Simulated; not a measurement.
# Timings for GeH4O: PBE, CCSDT(Q) and more

GeH4O has 6 atoms, and is taken here as neutral and with spin multiplicity 3, which need not be its ground state. A run at the CCSDT(Q)/cc-pVDZ level (61 basis functions) needed 89 s, on 1 thread of an Intel Xeon Platinum 8375C (Ice Lake).

Neighbour distances: Ge–H 1.53 to 1.74 Å. No bond of normal length joins GeH4 and O, which come within 1.51 Å. The geometry need not be a minimum. Single points, computed with an electronic-structure code. Each one ran with 1 thread of an Intel Xeon Platinum 8375C (Ice Lake).

| Method | Basis | Energy (hartree) | Correlation energy (hartree) | Wall time | Notes |
| --- | --- | --- | --- | --- | --- |
| PBE | cc-pVDZ (61 functions) | −2154.01254 | – | 11 s | unrestricted |
| r²SCAN | cc-pVDZ (61 functions) | −2154.37074 | – | 50 s | unrestricted |
| HF | cc-pVDZ (61 functions) | −2152.40219 | – | 10 s | unrestricted |
| B3LYP | cc-pVDZ (61 functions) | −2154.47257 | – | 14 s | unrestricted |
| HSE06 | cc-pVDZ (61 functions) | −2154.07168 | – | 31 s | unrestricted |
| ωB97M-V | cc-pVDZ (61 functions) | −2154.25758 | – | 94 s | unrestricted |
| B2PLYP | cc-pVDZ (61 functions) | −2153.92695 | – | 36 s | 15 frozen orbitals; unrestricted |
| MP2 | cc-pVDZ (61 functions) | −2152.62866 | −0.22647 | 17 s | 15 frozen orbitals; unrestricted |
| RPA@PBE | cc-pVDZ (61 functions) | −2152.82938 | −0.47351 | 23 s | 15 frozen orbitals; unrestricted |
| SC-NEVPT2(4,4) | cc-pVDZ (61 functions) | −2152.63325 | – | 19 s | frozen core; restricted open-shell |
| CCSD(T) | cc-pVDZ (61 functions) | −2152.68039 | −0.27820 | 19 s | 15 frozen orbitals; unrestricted |
| CCSDT | STO-3G (27 functions) | −2127.90670 | −0.07551 | 6.0 s | 15 frozen orbitals; restricted open-shell |
| CCSDT(Q) | cc-pVDZ (61 functions) | −2152.68165 | −0.27945 | 89 s | 15 frozen orbitals; unrestricted |

No ratio to PBE/cc-pVDZ is drawn for the higher levels, because of different settings or searches for a lower state. CCSDT(Q)/cc-pVDZ lies 1.26 millihartree below CCSD(T)/cc-pVDZ.

The CCSDT(Q)/cc-pVDZ run was launched with `dft run in.yaml --threads 1 --pin off --events-out ev --progress --plain --max-ram 2393MiB`.

Times are wall-clock times, each measured once on a host shared with other jobs, which makes it rough. The program was a development build of December 2026, and later builds may differ in speed. Unless noted, its times include a search for a lower state from other starts. Results belong to these settings; their convergence is not shown here.
